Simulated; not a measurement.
# Timings for CsBr3: PBE and r²SCAN

The system is a crystal of composition CsBr3. A relaxation of cell and atoms at the r²SCAN level (8 atoms, 6×6×6 k mesh) finished in 8.5 min, on 1 thread of an Arm Neoverse V1. Every run below took under ten minutes.

Starting cell: 8 atoms, space group P6_3/mmc, edges of 7.769, 7.769 and 6.236 Å, angles of 90°, 90° and 120°, 40.74 Å³ per atom. Relaxations of cell and atoms, computed with an electronic-structure code. Settings: a 6×6×6 k mesh; no spin polarisation. Each one ran with 1 thread of an Arm Neoverse V1.

| Method | Basis | Relaxed volume (Å³/atom) | Gap (eV) | Wall time |
| --- | --- | --- | --- | --- |
| PBE | PAW, 420 eV | 39.11 | none | 5.1 min |
| r²SCAN | PAW, 500 eV | 35.80 | none | 8.5 min |

No cost ratio is given, since the runs differ in settings.

The r²SCAN run was launched with `dft run input.yaml --threads 1 --pin off --max-ram 3072MiB --backend cpu --events-out ev --progress --plain --runs-dir out`.

Times are wall-clock times, each measured once on a host shared with other jobs, which makes it rough. The times of the program are those of a development build of December 2026. The results hold for the settings shown, and need not be converged.
